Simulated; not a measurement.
# How long does r²SCAN take for BSiF2?

BSiF2 (SMILES B#[Si-](F)F) has 4 atoms, and is taken here with a charge of −1 and with spin multiplicity 1. A run at the r²SCAN-D4/def2-SVPD level (90 basis functions) needed 0.64 s, on 2 threads of an Intel Xeon 6975P-C (Granite Rapids). Every run below took under ten seconds.

Neighbour distances: Si–F 1.73 to 1.74 Å, B–Si 1.81 Å. Single points, run with an electronic-structure code. Each one ran with 2 threads of an Intel Xeon 6975P-C (Granite Rapids).
- r²SCAN-D4 (def2-SVPD, 90 functions; no search from other starts): 0.64 s; energy −513.61863 hartree, HOMO–LUMO gap 0.69 eV
- HF (STO-3G, 24 functions): 0.06 s; energy −505.65021 hartree

No cost ratio is given, since the runs differ in settings. The highest filled level lies above zero in at least one run, where the extra charge is then held only by the finite basis.

The r²SCAN-D4/def2-SVPD run was launched with `dft run input.yaml --threads 2 --pin off --max-ram 4350MiB --events-out events.jsonl --progress --plain --runs-dir runs`.

Each time is the wall time of a single run on a host shared with other jobs, which makes it rough. The times of the program are those of a development build of December 2026. Unless noted, its times include a search for a lower state from other starts. The results hold for the settings shown, and need not be converged.
